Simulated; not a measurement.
How long does CCSD(T) take for C2H2OSi?

C2H2OSi has 6 atoms, and is taken here as neutral and with spin multiplicity 1. A run at the CCSD(T)/def2-TZVPP level (163 basis functions) finished in 13 s, on 2 threads of an Intel Xeon 6975P-C (Granite Rapids). Every run below took under a minute.

Neighbour distances: Si–O 1.51 Å, Si–C 1.76 Å, C–C 1.32 Å, C–H 1.09 Å. Single points, run with an electronic-structure code. Settings: def2-TZVPP (163 functions). Each run used 2 threads of an Intel Xeon 6975P-C (Granite Rapids).

Method     Energy (hartree)  Correlation energy (hartree)  HOMO–LUMO gap (eV)  Wall time  Notes
PBE-D4     −441.78771        –                             –                   0.85 s
r²SCAN-D4  −441.99447        –                             –                   1.5 s
B3LYP-D4   −442.13181        –                             –                   1.4 s
PBE0-D4    −441.80038        –                             4.12                1.3 s
ωB97M-V    −442.02822        –                             –                   3.4 s
CCSD(T)    −441.35618        −0.71176                      –                   13 s       8 frozen orbitals

On like hardware and at like settings, ωB97M-V took about 2.2 times as long as r²SCAN-D4, and CCSD(T) about 8.7 times.

The CCSD(T) run was launched with:
    dft run in.yaml --threads 2 --pin off --events-out ev --progress --plain --max-ram 4352MiB

Each time is the wall time of a single run on a shared host, where other jobs can slow it. The program was a development build of December 2026, and later builds may differ in speed. Unless noted, its times include a search for a lower state from other starts. The results hold for the settings shown, and need not be converged.
